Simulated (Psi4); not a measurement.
Timings for CdHOCl: HF, MP3 and more

CdHOCl (SMILES [OH][Cd][Cl]) has 4 atoms, and is taken here as neutral and with spin multiplicity 3, which need not be its ground state. A run at the MP3/def2-TZVP level (114 basis functions) finished in 57 s in Psi4, on 1 thread of an AMD EPYC 7B13 (Zen 3).

Neighbour distances: Cd–Cl 2.26 Å, Cd–O 1.96 Å, O–H 0.96 Å. Single points, run with Psi4 1.11. Settings: def2-TZVP (114 functions); unrestricted; core potential.

Method      Energy (hartree)  Correlation energy (hartree)  Dipole (D)  Wall time  Hardware                                       Notes
HF          −701.70436        –                             5.30        12 s       1 thread, Intel Xeon 6975P-C (Granite Rapids)
DSD-PBEP86  −703.01141        –                             –           41 s       1 thread, AMD EPYC 7B13 (Zen 3)                6 frozen orbitals; density fitting for correlation
MP2         −702.62154        −0.91719                      –           19 s       1 thread, Intel Xeon 6975P-C (Granite Rapids)  6 frozen orbitals
MP3         −702.60201        −0.89766                      –           57 s       1 thread, AMD EPYC 7B13 (Zen 3)                6 frozen orbitals

No ratio to HF is drawn for DSD-PBEP86, MP2 or MP3, since the runs differ in hardware or settings.

The MP3 run was launched with:
    python run.py

Each time is the wall time of a single run on a shared host, where other jobs can slow it. Results belong to these settings; their convergence is not shown here.
